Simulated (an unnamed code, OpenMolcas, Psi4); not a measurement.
# How long does CCSD(T) take for CF3O3S?

CF3O3S (SMILES O=S(=O)([O-])C(F)(F)F) has 8 atoms, and is taken here with a charge of −1 and with spin multiplicity 3, which need not be its ground state. A run at the CCSD(T)/def2-SVP level (116 basis functions) took 16 min in the unnamed code, on 1 thread of an Arm Neoverse V2.

Neighbour distances: S–O 1.45 Å, C–S 1.85 Å, C–F 1.34 Å. Single points, computed with the unnamed code. Settings: def2-SVP (116 functions); unrestricted. Each run used 1 thread of an Arm Neoverse V2.

| Method | Energy (hartree) | Correlation energy (hartree) | Wall time | Notes |
| --- | --- | --- | --- | --- |
| BLYP | −960.58574 | – | 86 s |  |
| PBE | −959.95464 | – | 84 s |  |
| r²SCAN | −960.38879 | – | 3.4 min |  |
| HF | −957.36900 | – | 2.9 min |  |
| B3LYP | −960.64778 | – | 74 s |  |
| BHLYP | −960.37204 | – | 44 s |  |
| PBE0 | −959.95690 | – | 48 s |  |
| MP2 | −958.70423 | −1.33523 | 3.2 min | 12 frozen orbitals |
| CCSD(T) | −958.77853 | −1.40954 | 16 min | 12 frozen orbitals |

No ratio to PBE is drawn for the higher levels, because of different settings or searches for a lower state. The highest filled level lies above zero in at least one run, where the extra charge is then held only by the finite basis. MP2 gives 95 % of the correlation energy of CCSD(T). The T1 diagnostic reaches 0.054, so coupled cluster is less dependable here than usual.

The geometry is the same as above. Single points, run with Psi4 1.11. Settings: unrestricted.

| Method | Basis | Energy (hartree) | Correlation energy (hartree) | Hardware | Notes |
| --- | --- | --- | --- | --- | --- |
| PBE | def2-SVP (116 functions) | −959.95464 | – | 1 thread, Intel Xeon 6975P-C (Granite Rapids) |  |
| r²SCAN | def2-SVP (116 functions) | −960.38874 | – | 1 thread, AMD EPYC 7R43 (Zen 3) | also forces |
| B3LYP | 6-31G* (124 functions) | −961.19479 | – | 1 thread, Intel Xeon 6975P-C (Granite Rapids) | Cartesian functions; also forces |
| DSD-PBEP86 | def2-SVP (116 functions) | −959.32052 | – | 1 thread, Intel Xeon Platinum 8375C (Ice Lake) | 12 frozen orbitals; density fitting for correlation |
| MP2 | def2-SVP (116 functions) | −958.72669 | −1.36364 | 1 thread, Intel Xeon 6975P-C (Granite Rapids) | 12 frozen orbitals |
| MP3 | def2-SVP (116 functions) | −958.71560 | −1.35254 | 1 thread, Intel Xeon Platinum 8375C (Ice Lake) | 12 frozen orbitals |

No ratio to PBE/def2-SVP is drawn for the higher levels, since the runs differ in hardware or settings. The highest filled level lies above zero in at least one run, where the extra charge is then held only by the finite basis.

The geometry is the same as above. Single points, run with OpenMolcas 26.06. Settings: def2-SVP (116 functions); unrestricted. Each one ran with 1 thread of an AMD EPYC 9R45 (Zen 5).

| Method | Energy (hartree) |
| --- | --- |
| PBE | −959.95378 |
| r²SCAN | −960.38870 |
| HF | −957.36305 |
| B3LYP | −960.64778 |

The highest filled level lies above zero in at least one run, where the extra charge is then held only by the finite basis.

The CCSD(T)/def2-SVP run was launched with `dft run in.yaml --threads 1 --pin off --max-ram 3480MiB --events-out events.jsonl --progress --plain --runs-dir runs`.

Each time is the wall time of a single run on a shared host, where other jobs can slow it. The unnamed code was a development build of December 2026, and later builds may differ in speed. Unless noted, its times include a search for a lower state from other starts. Results belong to these settings; their convergence is not shown here.
